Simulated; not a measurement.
# BSiOF2: results and run times by method

BSiOF2 (SMILES [O-]B(F)[Si]F) has 5 atoms, and is taken here with a charge of −1 and with spin multiplicity 3, which need not be its ground state. A run at the r²SCAN-D4/def2-SVPD level (113 basis functions) finished in 2.6 s, on 2 threads of an Arm Neoverse V2. Every run below took under ten seconds.

Neighbour distances: Si–F 1.76 Å, B–Si 1.95 Å, B–F 1.44 Å, B–O 1.25 Å. Single points, computed with an electronic-structure code. Settings: unrestricted. Each run used 2 threads of an Arm Neoverse V2.

| Method | Basis | Energy (hartree) | Wall time | Notes |
| --- | --- | --- | --- | --- |
| r²SCAN-D4 | def2-SVPD (113 functions) | −588.93129 | 2.6 s | no search from other starts |
| HF | STO-3G (29 functions) | −579.75670 | 0.14 s |  |

No ratio is drawn from the two times, since the runs differ in settings.

The r²SCAN-D4/def2-SVPD run was launched with `dft run input.yaml --threads 2 --pin off --max-ram 4350MiB --events-out events.jsonl --progress --plain --runs-dir runs`.

Times are wall-clock times, each measured once on a host shared with other jobs, which makes it rough. The times of the program are those of a development build of December 2026. Unless noted, its times include a search for a lower state from other starts. The results hold for the settings shown, and need not be converged.
